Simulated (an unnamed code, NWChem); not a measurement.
# SiPH5O: results and run times by method

SiPH5O has 8 atoms, and is taken here as neutral and with spin multiplicity 1. A run at the CCSD(T)/def2-TZVPP level (185 basis functions) finished in 15 s in the unnamed code, on 4 threads of an Arm Neoverse V2.

Neighbour distances include: Si–P 2.25 Å, Si–O 1.65 Å, P–H 1.42 Å, Si–H 1.48 to 1.49 Å. The geometry need not be a minimum. Single points, computed with the unnamed code. Each one ran with 4 threads of an Arm Neoverse V2.

| Method | Basis | Energy (hartree) | Correlation energy (hartree) | HOMO–LUMO gap (eV) | Wall time | Notes |
| --- | --- | --- | --- | --- | --- | --- |
| LDA | def2-TZVPP (185 functions) | −706.17372 | – | – | 0.60 s |  |
| PBE-D4 | def2-TZVPP (185 functions) | −708.78292 | – | – | 0.90 s |  |
| B97M-V | def2-TZVPP (185 functions) | −708.99130 | – | – | 3.6 s |  |
| r²SCAN-D4 | def2-TZVPP (185 functions) | −709.08511 | – | – | 1.8 s |  |
| B3LYP-D4 | def2-TZVPP (185 functions) | −709.23024 | – | – | 1.3 s |  |
| PBE0-D4 | def2-TZVPP (185 functions) | −708.84415 | – | 7.57 | 1.2 s |  |
| ωB97M-V | def2-TZVPP (185 functions) | −709.09722 | – | – | 3.8 s |  |
| PBE-QIDH | def2-TZVPP (185 functions) | −708.65974 | – | – | 2.1 s | 11 frozen orbitals |
| MP2 | def2-QZVPP (347 functions) | −708.14273 | −0.56911 | – | 6.0 s | 11 frozen orbitals |
| RPA@PBE | def2-TZVPP (185 functions) | −708.41794 | −0.91186 | – | 1.8 s | 11 frozen orbitals |
| CCSD(T) | def2-TZVPP (185 functions) | −708.13972 | −0.58910 | – | 15 s | 11 frozen orbitals |

At the same numerical settings on the same kind of machine, PBE-QIDH/def2-TZVPP took about 0.58 times as long as B97M-V/def2-TZVPP, RPA@PBE/def2-TZVPP about 0.50 times and CCSD(T)/def2-TZVPP about 4.0 times. A ratio under one can come from fewer iterations or a quieter host. No ratio to B97M-V/def2-TZVPP is drawn for MP2/def2-QZVPP, since the runs differ in settings.

Another geometry was used too. Neighbour distances include: Si–P 2.25 Å, Si–O 1.62 Å, P–H 1.38 Å, Si–H 1.46 to 1.47 Å. Single points with forces, computed with NWChem 7.3.0. Hardware for each run: 1 thread of an Intel Xeon Platinum 8488C (Sapphire Rapids).

| Method | Basis | Energy (hartree) | Correlation energy (hartree) | HOMO–LUMO gap (eV) | Dipole (D) | Notes |
| --- | --- | --- | --- | --- | --- | --- |
| TPSS | 6-311G** (100 functions) | −709.20130 | – | 5.85 | 0.44 |  |
| B3LYP | def2-TZVP (135 functions) | −709.21478 | – | 6.99 | 0.62 |  |
| MP2 | def2-SVPD (111 functions) | −707.66964 | −0.43355 | – | – | 11 frozen orbitals |

No ratio to TPSS/6-311G** is drawn for B3LYP/def2-TZVP or MP2/def2-SVPD, since the runs differ in settings.

The CCSD(T)/def2-TZVPP run was launched with `dft run in.yaml --threads 4 --pin off --events-out ev --progress --plain --max-ram 9574MiB`.

Times are wall-clock times, each measured once on a shared host, where other jobs can slow it. The unnamed code was a development build of December 2026, and later builds may differ in speed. Unless noted, its times include a search for a lower state from other starts. The results hold for the settings shown, and need not be converged.
